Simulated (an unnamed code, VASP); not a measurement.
# Fe2AlB2: results and run times by method

The system is a crystal of composition Fe2AlB2. A run at the PBE0 level (5 atoms, 4×4×4 k mesh) needed 39 min in VASP, with 1 MPI rank on an Intel Xeon.

Starting cell: 5 atoms, space group Cmmm, edges of 2.900, 5.668 and 2.852 Å, angles of 90°, 90° and 75.2°, 9.07 Å³ per atom. Relaxation of cell and atoms, computed with the unnamed code. Settings: plane waves to 420 eV with PAW; a 6×6×6 k mesh; no spin polarisation; PBEsol. Result: relaxed volume 8.72 Å³/atom, no gap.

Another cell: 5 atoms, space group Cmmm, edges of 2.946, 5.757 and 2.897 Å, angles of 90°, 90° and 75.2°, 9.50 Å³ per atom. Single point with forces and stress, computed with VASP 6.6.1. Settings: plane waves to 520 eV with PAW (Al, B, Fe); a 4×4×4 k mesh; no spin polarisation. PBE0 took 39 min with 1 MPI rank on an Intel Xeon. Result: no gap, pressure −14.7 GPa, largest force 2.440 eV/Å.

The forces show that the atoms are well away from equilibrium. The time of PBE0 includes a first step with PBE, which took 14 s.

Each step of the PBE0 run was launched with `mpirun -np 1 vasp_std > vasp.out`.

Times are wall-clock times, each measured once on a host shared with other jobs, which makes it rough. The 4×4×4 mesh is coarse, and a denser one would cost more. The results hold for the settings shown, and need not be converged.
